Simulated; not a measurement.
# What LDA and CCSD(T) cost for CH5PS

CH5PS (SMILES CSP) has 8 atoms, and is taken here as neutral and with spin multiplicity 1. A run at the CCSD(T)/def2-TZVPP level (185 basis functions) took 36 s, on 2 threads of an Arm Neoverse V1. Every run below took under a minute.

Neighbour distances: P–S 2.11 Å, C–S 1.81 Å, P–H 1.42 Å, C–H 1.09 Å. Single points, computed with an electronic-structure code. Each one ran with 2 threads of an Arm Neoverse V1.

| Method | Basis | Energy (hartree) | Correlation energy (hartree) | HOMO–LUMO gap (eV) | Dipole (D) | Wall time | Notes |
| --- | --- | --- | --- | --- | --- | --- | --- |
| LDA | def2-TZVPP (185 functions) | −777.66441 | – | 4.41 | – | 1.2 s |  |
| revPBE-D4 | def2-TZVPP (185 functions) | −780.57076 | – | 4.58 | – | 1.9 s |  |
| B97M-V | def2-TZVPP (185 functions) | −780.51180 | – | 5.14 | – | 9.5 s |  |
| r²SCAN-D4 | def2-TZVPP (185 functions) | −780.62047 | – | 5.05 | 0.80 | 4.4 s | also forces |
| HSE06-D4 | def2-TZVPP (185 functions) | −780.36826 | – | 5.89 | – | 3.2 s |  |
| LC-ωPBE | def2-TZVPP (185 functions) | −780.45840 | – | 11.62 | – | 2.7 s |  |
| PBE0-D4 | def2-TZVPP (185 functions) | −780.38572 | – | 6.66 | – | 2.8 s |  |
| B2PLYP | def2-TZVPP (185 functions) | −780.40537 | – | – | – | 5.0 s | 11 frozen orbitals |
| MP2 | def2-QZVPP (347 functions) | −779.66550 | −0.55296 | – | – | 16 s | 11 frozen orbitals |
| RPA@PBE | def2-TZVPP (185 functions) | −779.95167 | −0.90234 | – | – | 4.0 s | 11 frozen orbitals |
| CCSD(T) | def2-TZVPP (185 functions) | −779.67528 | −0.58616 | – | – | 36 s | 11 frozen orbitals |

On like hardware and at like settings, B2PLYP/def2-TZVPP took about 4.1 times as long as LDA/def2-TZVPP, RPA@PBE/def2-TZVPP about 3.3 times and CCSD(T)/def2-TZVPP about 29 times. No ratio to LDA/def2-TZVPP is drawn for r²SCAN-D4/def2-TZVPP or MP2/def2-QZVPP, since the runs differ in settings.

The CCSD(T)/def2-TZVPP run was launched with `dft run in.yaml --threads 2 --pin off --events-out ev --progress --plain --max-ram 4352MiB`.

Each time is the wall time of a single run on a host shared with other jobs, which makes it rough. The program was a development build of December 2026, and later builds may differ in speed. Unless noted, its times include a search for a lower state from other starts. The results hold for the settings shown, and need not be converged.
